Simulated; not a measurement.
# CH5BClLiSi at 3 levels of theory: results, times and hardware

CH5BClLiSi has 10 atoms, and is taken here as neutral and with spin multiplicity 1. A run at the CCSD(T)/def2-SVP level (98 basis functions) took 3.9 s, on 2 threads of an Arm Neoverse V2. Every run below took under ten seconds.

Neighbour distances include: B–Cl 1.91 Å, Si–C 1.86 Å, Li–Cl 2.26 Å, B–C 1.47 Å. Single points, computed with an electronic-structure code. Each one ran with 2 threads of an Arm Neoverse V2.
- MP2 (def2-TZVPP, 235 functions; 12 frozen orbitals): 3.6 s; energy −822.09024 hartree, correlation energy −0.63848 hartree
- CCSD(T) (def2-SVP, 98 functions; 12 frozen orbitals): 3.9 s; energy −821.66230 hartree, correlation energy −0.54317 hartree

No ratio is drawn from the two times, since the runs differ in settings.

Another geometry was used too. Neighbour distances include: B–Cl 1.82 Å, Si–C 1.87 Å, Li–Cl 2.20 Å, B–C 1.46 Å. Single point, computed with an electronic-structure code. Settings: def2-SVP (98 functions); no search from other starts. r²SCAN-D4 took 1.8 s on 2 threads of an Arm Neoverse V2. Result: energy −822.84633 hartree.

The CCSD(T)/def2-SVP run was launched with `dft run input.yaml --threads 2 --pin off --max-ram 4350MiB --events-out events.jsonl --progress --plain --runs-dir runs`.

Times are wall-clock times, each measured once on a shared host, where other jobs can slow it. The program was a development build of December 2026, and later builds may differ in speed. Unless noted, its times include a search for a lower state from other starts. Results belong to these settings; their convergence is not shown here.
